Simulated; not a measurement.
# What PBE and r²SCAN cost for Sr3Sc2Fe2As2O5

The system is a crystal of composition Sr3Sc2Fe2As2O5. A run at the r²SCAN level (14 atoms, 11×11×11 k mesh) needed 8.0 min, on 8 threads of an Arm Neoverse V2.

Cell: 14 atoms, space group I4/mmm, edges of 14.295 Å, angles of 163.3°, 163.3° and 23.7°, 17.20 Å³ per atom. Single points with forces, stress and populations, run with an electronic-structure code. Settings: spin-polarised.
- PBE+U (plane waves to 420 eV with PAW; 5×5×5 mesh; U = 4 eV on Fe): 12 min on 4 threads of an AMD EPYC (Zen 3); no gap, pressure −1.0 GPa, largest force 0.154 eV/Å, net moment 7.36 μB
- r²SCAN (plane waves to 500 eV with PAW (an earlier set); 11×11×11 mesh; also field gradients): 8.0 min on 8 threads of an Arm Neoverse V2; no gap, pressure −5.1 GPa, net moment 7.31 μB

No cost ratio is given, since the runs differ in hardware and settings.

The r²SCAN run was launched with `dft run input.yaml --threads 8 --pin off --max-ram 18432MiB --backend cpu --events-out ev --progress --plain --runs-dir out`.

Times are wall-clock times, each measured once on a host shared with other jobs, which makes it rough. The program was a development build of December 2026, and later builds may differ in speed. With spin, its times can include a search for a lower state. Some runs may not have reached the lowest state. Results belong to these settings; their convergence is not shown here.
